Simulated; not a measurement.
# The cost of calculations on GaAlHF

GaAlHF has 4 atoms, and is taken here as neutral and with spin multiplicity 5, which need not be its ground state. A run at the CCSDT(Q)/cc-pVDZ level (64 basis functions) took 1.8 min, on 1 thread of an Arm Neoverse V1.

Neighbour distances: Ga–Al 2.37 Å, Al–F 1.65 Å, Ga–H 1.57 Å. Single points, run with an electronic-structure code. Settings: cc-pVDZ (64 functions); unrestricted. Each run used 1 thread of an Arm Neoverse V1.

| Method | Energy (hartree) | Correlation energy (hartree) | Wall time | Notes |
| --- | --- | --- | --- | --- |
| LDA | −2262.79765 | – | 4.8 s |  |
| PBE | −2267.00697 | – | 11 s |  |
| r²SCAN | −2267.45390 | – | 12 s |  |
| HF | −2265.02213 | – | 4.0 s |  |
| B3LYP | −2267.58827 | – | 4.7 s |  |
| PBE0 | −2267.06475 | – | 5.5 s |  |
| ωB97M-V | −2267.36534 | – | 24 s |  |
| B2PLYP | −2266.90722 | – | 6.5 s | 20 frozen orbitals |
| RPA@PBE | −2265.43603 | −0.46943 | 15 s | 20 frozen orbitals |
| CCSD(T) | −2265.31384 | −0.29171 | 18 s | 20 frozen orbitals |
| CCSDT(Q) | −2265.31605 | −0.29391 | 1.8 min | 20 frozen orbitals |

No ratio to PBE is drawn for the higher levels, because of searches for a lower state. CCSDT(Q) lies 2.21 millihartree below CCSD(T).

The CCSDT(Q) run was launched with `dft run in.yaml --threads 1 --pin off --events-out ev --progress --plain --max-ram 2393MiB`.

Each time is the wall time of a single run on a shared host, where other jobs can slow it. The program was a development build of December 2026, and later builds may differ in speed. Unless noted, its times include a search for a lower state from other starts. The results hold for the settings shown, and need not be converged.
